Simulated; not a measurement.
# The cost of calculations on C2B

C2B has 3 atoms, and is taken here as neutral and with spin multiplicity 4, which need not be its ground state. A run at the CCSDT(Q)/cc-pVTZ level (90 basis functions) finished in 45 s, on one NVIDIA H100 GPU and 2 threads of an AMD EPYC 7R13 (Zen 3). Every run below took under a minute.

Neighbour distances: C–C 1.24 Å, B–C 1.42 Å. Single points, computed with an electronic-structure code. Settings: cc-pVTZ (90 functions); unrestricted.

| Method | Energy (hartree) | Correlation energy (hartree) | Wall time | Hardware | Notes |
| --- | --- | --- | --- | --- | --- |
| PBE | −100.60717 | – | 9.5 s | 1 × NVIDIA H100 + 2 threads, AMD EPYC 7R13 (Zen 3) |  |
| B97M-V | −100.75894 | – | 14 s | 1 × NVIDIA H100 + 2 threads, AMD EPYC 7R13 (Zen 3) |  |
| r²SCAN | −100.69683 | – | 4.4 s | 1 × NVIDIA H100 + 2 threads, AMD EPYC 7R13 (Zen 3) |  |
| HF | −100.18620 | – | 1.6 s | 1 thread, AMD EPYC 7R13 (Zen 3) |  |
| B3LYP | −100.74893 | – | 3.5 s | 1 × NVIDIA H100 + 2 threads, AMD EPYC 7R13 (Zen 3) |  |
| PBE0 | −100.61448 | – | 4.5 s | 1 × NVIDIA H100 + 2 threads, AMD EPYC 7R13 (Zen 3) |  |
| ωB97M-V | −100.70006 | – | 8.0 s | 1 × NVIDIA H100 + 2 threads, AMD EPYC 7R13 (Zen 3) |  |
| B2PLYP | −100.65256 | – | 3.2 s | 1 × NVIDIA H100 + 2 threads, AMD EPYC 7R13 (Zen 3) | 3 frozen orbitals |
| RPA@PBE | −100.67081 | −0.52553 | 10 s | 1 × NVIDIA H100 + 2 threads, AMD EPYC 7R13 (Zen 3) | 3 frozen orbitals |
| CCSD(T) | −100.50407 | −0.31787 | 4.8 s | 1 × NVIDIA H100 + 2 threads, AMD EPYC 7R13 (Zen 3) | 3 frozen orbitals |
| CCSDT(Q) | −100.50823 | −0.32203 | 45 s | 1 × NVIDIA H100 + 2 threads, AMD EPYC 7R13 (Zen 3) | 3 frozen orbitals |

No ratio to PBE is drawn for the higher levels, because of searches for a lower state. ⟨S²⟩ of the unrestricted determinant reaches 4.22, against 3.75 for a pure spin state. CCSDT(Q) lies 4.16 millihartree below CCSD(T). The T1 diagnostic reaches 0.072, so coupled cluster is less dependable here than usual.

The CCSDT(Q) run was launched with `dft run in.yaml --threads 2 --pin off --events-out ev --progress --plain --max-ram 16896MiB --backend cuda --devices 0, --max-vram 18GiB`.

Times are wall-clock times, each measured once on a shared host, where other jobs can slow it. Other jobs may have used the GPU too. The program was a development build of December 2026, and later builds may differ in speed. Unless noted, its times include a search for a lower state from other starts. The results hold for the settings shown, and need not be converged.
